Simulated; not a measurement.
# What r²SCAN and PBE0 cost for SiNH5Se

SiNH5Se (SMILES N[SiH2][SeH]) has 8 atoms, and is taken here as neutral and with spin multiplicity 3, which need not be its ground state. A run at the PBE0/def2-TZVPD level (182 basis functions) needed 33 s, on 1 thread of an Arm Neoverse V1.

Neighbour distances include: Si–Se 2.32 Å, Si–N 1.73 Å, Se–H 1.48 Å, Si–H 1.48 Å. Single point, run with an electronic-structure code. Settings: def2-TZVPD (182 functions); unrestricted. PBE0 took 33 s on 1 thread of an Arm Neoverse V1. Result: energy −2748.24338 hartree.

Another geometry was used too. Neighbour distances include: Si–Se 2.32 Å, Si–N 1.72 Å, Se–H 1.43 Å, Si–H 1.45 Å. Single point, computed with an electronic-structure code. Settings: def2-SVP (89 functions); unrestricted; no search from other starts. r²SCAN-D4 took 6.9 s on 1 thread of an Arm Neoverse V1. Result: energy −2748.16149 hartree.

The PBE0/def2-TZVPD run was launched with `dft run input.yaml --threads 1 --pin off --max-ram 2610MiB --events-out events.jsonl --progress --plain --runs-dir runs`.

Each time is the wall time of a single run on a host shared with other jobs, which makes it rough. The times of the program are those of a development build of December 2026. Unless noted, its times include a search for a lower state from other starts. The results hold for the settings shown, and need not be converged.
